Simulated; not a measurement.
# Rb2S3 at 4 levels of theory: results, times and hardware

The system is a crystal of composition Rb2S3. A run at the PBE0 level (10 atoms, 4×4×4 k mesh) needed 3.0 min, on 4 threads of an Intel Xeon Platinum 8488C (Sapphire Rapids).

Starting cell: 10 atoms, space group Cmc2_1, edges of 6.483, 6.483 and 7.746 Å, angles of 90°, 90° and 109.6°, 30.66 Å³ per atom. Relaxations of cell and atoms, run with an electronic-structure code. Settings: no spin polarisation.

| Method | Basis | k mesh | Relaxed volume (Å³/atom) | Gap (eV) | Wall time | Hardware |
| --- | --- | --- | --- | --- | --- | --- |
| PBE | PAW, 420 eV | 6×6×4 | 32.15 | 1.30 | 4.6 min | 1 thread, Arm Neoverse V1 |
| PBEsol | PAW, 420 eV | 4×4×4 | 29.22 | 1.26 | 20 s | 4 threads, Arm Neoverse V2 |
| r²SCAN | PAW, 500 eV | 6×6×4 | 30.70 | 1.62 | 1.8 min | 4 threads, Arm Neoverse V1 |

No ratio to PBE is drawn for r²SCAN, since the runs differ in hardware and settings.

Another cell: 10 atoms, space group Cmc2_1, edges of 6.457, 6.457 and 7.782 Å, angles of 90°, 90° and 108.8°, 30.71 Å³ per atom. Single point with forces, stress, DOS, Bader charges, populations and fields on a grid, computed with an electronic-structure code. Settings: plane waves to 420 eV with PAW (an earlier set); a 4×4×4 k mesh; no spin polarisation. PBE0 took 3.0 min on 4 threads of an Intel Xeon Platinum 8488C (Sapphire Rapids). Result: gap 3.15 eV, pressure 0.0 GPa, largest force 0.224 eV/Å.

The PBE0 run was launched with `dft run input.yaml --threads 4 --pin off --max-ram 10240MiB --backend cpu --events-out ev --progress --plain --runs-dir out`.

Times are wall-clock times, each measured once on a shared host, where other jobs can slow it. The times of the program are those of a development build of December 2026. Gaps are read on the k mesh, which can miss the band edges. The results hold for the settings shown, and need not be converged.
